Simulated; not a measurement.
# CH7BSSi at 11 levels of theory: results, times and hardware

CH7BSSi (SMILES BS[SiH2]C) has 11 atoms, and is taken here as neutral and with spin multiplicity 1. A run at the CCSD(T)/def2-TZVPP level (244 basis functions) took 3.9 min, on 2 threads of an Intel Xeon Platinum 8581C (Emerald Rapids).

Neighbour distances include: Si–S 2.16 Å, B–S 1.77 Å, Si–C 1.86 Å, Si–H 1.48 to 1.49 Å. Single points, run with an electronic-structure code. Each one ran with 2 threads of an Intel Xeon Platinum 8581C (Emerald Rapids).

| Method | Basis | Energy (hartree) | Correlation energy (hartree) | HOMO–LUMO gap (eV) | Dipole (D) | Wall time | Notes |
| --- | --- | --- | --- | --- | --- | --- | --- |
| BLYP-D4 | def2-TZVPP (244 functions) | −754.90397 | – | 4.61 | – | 2.4 s |  |
| revPBE-D4 | def2-TZVPP (244 functions) | −754.80978 | – | 4.67 | – | 2.2 s |  |
| B97M-V | def2-TZVPP (244 functions) | −754.77964 | – | 5.18 | – | 7.5 s |  |
| r²SCAN-D4 | def2-TZVPP (244 functions) | −754.84368 | – | 5.16 | 1.74 | 4.3 s | also forces |
| HSE06-D4 | def2-TZVPP (244 functions) | −754.57629 | – | 5.89 | – | 3.7 s |  |
| PBE0-D4 | def2-TZVPP (244 functions) | −754.59580 | – | 6.67 | – | 3.4 s |  |
| r²SCAN0-D4 | def2-TZVPP (244 functions) | −754.83403 | – | 7.01 | – | 5.0 s |  |
| B2PLYP | def2-TZVPP (244 functions) | −754.62231 | – | – | – | 6.0 s | 12 frozen orbitals |
| MP2 | def2-QZVPP (464 functions) | −753.83896 | −0.62753 | – | – | 24 s | 12 frozen orbitals |
| RPA@PBE | def2-TZVPP (244 functions) | −754.19642 | −1.05811 | – | – | 5.5 s | 12 frozen orbitals |
| CCSD(T) | def2-TZVPP (244 functions) | −753.85844 | −0.67037 | – | – | 3.9 min | 12 frozen orbitals |

With matching settings and hardware, B2PLYP/def2-TZVPP took about 2.6 times as long as BLYP-D4/def2-TZVPP, RPA@PBE/def2-TZVPP about 2.3 times and CCSD(T)/def2-TZVPP about 98 times. No ratio to BLYP-D4/def2-TZVPP is drawn for r²SCAN-D4/def2-TZVPP or MP2/def2-QZVPP, since the runs differ in settings.

The CCSD(T)/def2-TZVPP run was launched with `dft run in.yaml --threads 2 --pin off --events-out ev --progress --plain --max-ram 4352MiB`.

Times are wall-clock times, each measured once on a host shared with other jobs, which makes it rough. The program was a development build of December 2026, and later builds may differ in speed. Unless noted, its times include a search for a lower state from other starts. Results belong to these settings; their convergence is not shown here.
